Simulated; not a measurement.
BGe2H7O: results and run times by method

BGe2H7O (SMILES B[O][GeH2][GeH3]) has 11 atoms, and is taken here as neutral and with spin multiplicity 1. A run at the MP2/cc-pVQZ level (456 basis functions) took 24 s, on 4 threads of an Arm Neoverse V1.

Neighbour distances include: Ge–Ge 2.40 Å, Ge–O 1.77 Å, B–O 1.32 Å, Ge–H 1.50 to 1.52 Å. Single points, run with an electronic-structure code.

Method  Basis                        Energy (hartree)  Correlation energy (hartree)  HOMO–LUMO gap (eV)  Dipole (D)  Wall time  Hardware                    Notes
PBE     def2-QZVPPD (550 functions)  −4257.70045       –                             5.06                1.94        11 s       4 threads, Arm Neoverse V2  also forces
MP2     cc-pVQZ (456 functions)      −4255.45607       −0.91695                      –                   –           24 s       4 threads, Arm Neoverse V1  20 frozen orbitals

No ratio is drawn from the two times, since the runs differ in hardware and settings.

The MP2/cc-pVQZ run was launched with:
    dft run input.yaml --threads 4 --pin off --max-ram 10800MiB --backend cpu --events-out ev --progress --plain --runs-dir out

Each time is the wall time of a single run on a host shared with other jobs, which makes it rough. The times of the program are those of a development build of December 2026. Unless noted, its times include a search for a lower state from other starts. The results hold for the settings shown, and need not be converged.
